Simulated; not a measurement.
# BSi2H6F: results and run times by method

BSi2H6F (SMILES FB([SiH3])[SiH3]) has 10 atoms, and is taken here as neutral and with spin multiplicity 1. A run at the CCSD(T)/def2-TZVPP level (230 basis functions) finished in 2.2 min, on 2 threads of an Arm Neoverse V2. Every run below took under five minutes.

Neighbour distances: B–Si 2.04 Å, B–F 1.33 Å, Si–H 1.49 Å. Single points, computed with an electronic-structure code. Hardware for each run: 2 threads of an Arm Neoverse V2.

| Method | Basis | Energy (hartree) | Correlation energy (hartree) | HOMO–LUMO gap (eV) | Dipole (D) | Wall time | Notes |
| --- | --- | --- | --- | --- | --- | --- | --- |
| LDA | def2-TZVPP (230 functions) | −704.07006 | – | 3.07 | – | 1.8 s |  |
| revPBE-D4 | def2-TZVPP (230 functions) | −707.22206 | – | 3.23 | – | 3.1 s |  |
| B97M-V | def2-TZVPP (230 functions) | −707.19413 | – | 3.63 | – | 16 s |  |
| r²SCAN-D4 | def2-TZVPP (230 functions) | −707.25148 | – | 3.64 | 0.20 | 7.0 s | also forces |
| HSE06-D4 | def2-TZVPP (230 functions) | −706.96993 | – | 4.54 | – | 4.9 s |  |
| PBE0-D4 | def2-TZVPP (230 functions) | −706.99012 | – | 5.32 | – | 4.2 s |  |
| r²SCANh-D4 | def2-TZVPP (230 functions) | −707.24269 | – | 4.42 | – | 7.5 s |  |
| B2PLYP | def2-TZVPP (230 functions) | −707.03910 | – | – | – | 8.0 s | 12 frozen orbitals |
| MP2 | def2-QZVPP (434 functions) | −706.24316 | −0.64663 | – | – | 31 s | 12 frozen orbitals |
| RPA@PBE | def2-TZVPP (230 functions) | −706.58894 | −1.07656 | – | – | 7.0 s | 12 frozen orbitals |
| CCSD(T) | def2-TZVPP (230 functions) | −706.24879 | −0.67573 | – | – | 2.2 min | 12 frozen orbitals |

With matching settings and hardware, B2PLYP/def2-TZVPP took about 4.5 times as long as LDA/def2-TZVPP, RPA@PBE/def2-TZVPP about 3.9 times and CCSD(T)/def2-TZVPP about 72 times. No ratio to LDA/def2-TZVPP is drawn for r²SCAN-D4/def2-TZVPP or MP2/def2-QZVPP, since the runs differ in settings.

The CCSD(T)/def2-TZVPP run was launched with `dft run in.yaml --threads 2 --pin off --events-out ev --progress --plain --max-ram 4352MiB`.

Times are wall-clock times, each measured once on a shared host, where other jobs can slow it. The program was a development build of December 2026, and later builds may differ in speed. Unless noted, its times include a search for a lower state from other starts. Results belong to these settings; their convergence is not shown here.
